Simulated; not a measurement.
Timings for W24CoSe48: r²SCAN and HSE06

The system is a supercell of composition W24CoSe48. A run at the HSE06 level (73 atoms, 1×1×1 shifted k mesh) finished in 4.5 min, on one NVIDIA H100 GPU and 4 threads of an AMD EPYC 7R13 (Zen 3).

Cell: 73 atoms, edges of 11.258, 11.258 and 12.826 Å, angles of 90°, 90° and 120°, 19.29 Å³ per atom. Single points with forces, computed with an electronic-structure code. Settings: a 1×1×1 shifted k mesh; spin-polarised; total moment held. Each run used one NVIDIA H100 GPU and 4 threads of an AMD EPYC 7R13 (Zen 3).

Method  Basis                         Gap (eV)  Largest force (eV/Å)  Net moment (μB)  Wall time
r²SCAN  PAW (an earlier set), 500 eV  0.71      0.383                 1.00             27 s
HSE06   PAW (an earlier set), 420 eV  –         0.739                 –                4.5 min

No cost ratio is given, since the runs differ in settings. At one k point in this cell, the results of HSE06 may be off.

Times are wall-clock times, each measured once on a host shared with other jobs, which makes it rough. Other jobs may have used the GPU too. The program was a development build of December 2026, and later builds may differ in speed. With spin, its times can include a search for a lower state. Gaps lie between the cell's highest filled and lowest empty level on the k mesh. Some runs may not have reached the lowest state. The results hold for the settings shown, and need not be converged.
